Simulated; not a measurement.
Timings for BaCd3Sn2: PBE, r²SCAN and more

The system is a crystal of composition BaCd3Sn2. A run at the r²SCAN level (6 atoms, 6×6×8 k mesh) finished in 39 s, on 4 threads of an Intel Xeon at 2.7 GHz. Every run below took under a minute.

Cell: 6 atoms, space group P6/mmm, edges of 6.514, 6.514 and 4.850 Å, angles of 90°, 90° and 120°, 29.71 Å³ per atom. Single points with forces, stress, bands on a path, DOS, Bader charges, populations and fields on a grid, computed with an electronic-structure code. Settings: a 6×6×8 k mesh; no spin polarisation. Each run used 4 threads of an Intel Xeon at 2.7 GHz.

Method  Basis        Gap (eV)  Pressure (GPa)  Wall time
LDA     PAW, 420 eV  none      −4.2            27 s
PBE     PAW, 420 eV  none      0.0             32 s
r²SCAN  PAW, 500 eV  none      −1.2            39 s

No ratio to PBE is drawn for r²SCAN, since the runs differ in settings.

The r²SCAN run was launched with:
    dft run input.yaml --threads 4 --pin off --max-ram 8192MiB --backend cpu --events-out ev --progress --plain --runs-dir out

Each time is the wall time of a single run on a host shared with other jobs, which makes it rough. The program was a development build of December 2026, and later builds may differ in speed. The results hold for the settings shown, and need not be converged.
